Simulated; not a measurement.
# C2H10BGa: results and run times by method

C2H10BGa has 14 atoms, and is taken here with a charge of +1 and with spin multiplicity 2. A run at the PBE0-D4/def2-TZVP level (201 basis functions) took 11 s, on 2 threads of an AMD EPYC 7R13 (Zen 3).

Neighbour distances include: Ga–C 1.95 Å, Ga–B 2.22 Å, Ga–H 1.80 Å, C–H 1.10 Å. Single points, computed with an electronic-structure code. Settings: def2-TZVP (201 functions); unrestricted; no search from other starts. Hardware for each run: 2 threads of an AMD EPYC 7R13 (Zen 3).

| Method | Energy (hartree) | Wall time | Notes |
| --- | --- | --- | --- |
| PBE-D4 | −2031.15574 | 5.5 s | started from an earlier run |
| HF | −2029.16010 | 12 s | started from an earlier run |
| PBE0-D4 | −2031.21166 | 11 s |  |

No ratio to PBE-D4 is drawn for PBE0-D4, since the runs differ in settings.

The PBE0-D4 run was launched with `dft run in.yaml --threads 2 --pin off --events-out ev --progress --plain --max-ram 32768MiB --backend cpu`.

Times are wall-clock times, each measured once on a host shared with other jobs, which makes it rough. The program was a development build of December 2026, and later builds may differ in speed. The results hold for the settings shown, and need not be converged.
